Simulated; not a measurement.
# TaGa: results and run times by method

The system is a crystal of composition TaGa. A relaxation of cell and atoms at the r²SCAN level (2 atoms, 6×6×6 k mesh) needed 10 s, on 1 thread of an Arm Neoverse V2.

Starting cell: 2 atoms, space group Pm-3m, edges of 3.276 Å, angles of 90°, 17.59 Å³ per atom. Relaxations of cell and atoms, run with an electronic-structure code. Settings: a 6×6×6 k mesh; no spin polarisation.

| Method | Basis | Relaxed volume (Å³/atom) | Gap (eV) | Wall time | Hardware |
| --- | --- | --- | --- | --- | --- |
| PBE | PAW, 420 eV | 16.63 | none | 5.9 s | 1 thread, Arm Neoverse V1 |
| r²SCAN | PAW, 500 eV | 16.27 | none | 10 s | 1 thread, Arm Neoverse V2 |

No cost ratio is given, since the runs differ in hardware and settings.

The r²SCAN run was launched with `dft run input.yaml --threads 1 --pin off --max-ram 2560MiB --backend cpu --events-out ev --progress --plain --runs-dir out`.

Each time is the wall time of a single run on a shared host, where other jobs can slow it. The times of the program are those of a development build of December 2026. The results hold for the settings shown, and need not be converged.
